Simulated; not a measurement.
# The cost of calculations on CH4FGeNS

CH4FGeNS (SMILES N=C(F)[S][GeH3]) has 9 atoms, and is taken here as neutral and with spin multiplicity 1. A run at the CCSD(T)/def2-TZVPP level (239 basis functions) needed 51 s, on 4 threads of an AMD EPYC 9R45 (Zen 5). Every run below took under a minute.

Neighbour distances include: Ge–S 2.24 Å, C–S 1.75 Å, C–F 1.36 Å, C–N 1.24 Å. Single points, computed with an electronic-structure code. Each run used 4 threads of an AMD EPYC 9R45 (Zen 5).

| Method | Basis | Energy (hartree) | Correlation energy (hartree) | HOMO–LUMO gap (eV) | Dipole (D) | Wall time | Notes |
| --- | --- | --- | --- | --- | --- | --- | --- |
| BLYP-D4 | def2-TZVPP (239 functions) | −2670.43019 | – | 4.96 | – | 0.75 s |  |
| revPBE-D4 | def2-TZVPP (239 functions) | −2670.12936 | – | 5.08 | – | 0.75 s |  |
| B97M-V | def2-TZVPP (239 functions) | −2669.86767 | – | 5.62 | – | 2.5 s |  |
| r²SCAN-D4 | def2-TZVPP (239 functions) | −2670.27251 | – | 5.56 | 2.34 | 1.5 s | also forces |
| CAM-B3LYP-D4 | def2-TZVPP (239 functions) | −2670.46644 | – | 9.43 | – | 1.4 s |  |
| HSE06-D4 | def2-TZVPP (239 functions) | −2669.78236 | – | 6.36 | – | 1.4 s |  |
| PBE0-D4 | def2-TZVPP (239 functions) | −2669.79842 | – | 7.13 | – | 1.1 s |  |
| PBE-QIDH | def2-TZVPP (239 functions) | −2669.34938 | – | – | – | 2.0 s | 17 frozen orbitals |
| MP2 | def2-QZVPP (450 functions) | −2668.50157 | −1.36662 | – | – | 7.5 s | 17 frozen orbitals |
| RPA@PBE | def2-TZVPP (239 functions) | −2668.63217 | −1.64179 | – | – | 1.8 s | 17 frozen orbitals |
| CCSD(T) | def2-TZVPP (239 functions) | −2668.18597 | −1.11271 | – | – | 51 s | 17 frozen orbitals |

On like hardware and at like settings, PBE-QIDH/def2-TZVPP took about 0.78 times as long as B97M-V/def2-TZVPP, RPA@PBE/def2-TZVPP about 0.69 times and CCSD(T)/def2-TZVPP about 20 times. A ratio under one can come from fewer iterations or a quieter host. No ratio to B97M-V/def2-TZVPP is drawn for MP2/def2-QZVPP, since the runs differ in settings.

The CCSD(T)/def2-TZVPP run was launched with `dft run in.yaml --threads 4 --pin off --events-out ev --progress --plain --max-ram 10444MiB`.

Times are wall-clock times, each measured once on a shared host, where other jobs can slow it. The program was a development build of December 2026, and later builds may differ in speed. Unless noted, its times include a search for a lower state from other starts. Results belong to these settings; their convergence is not shown here.
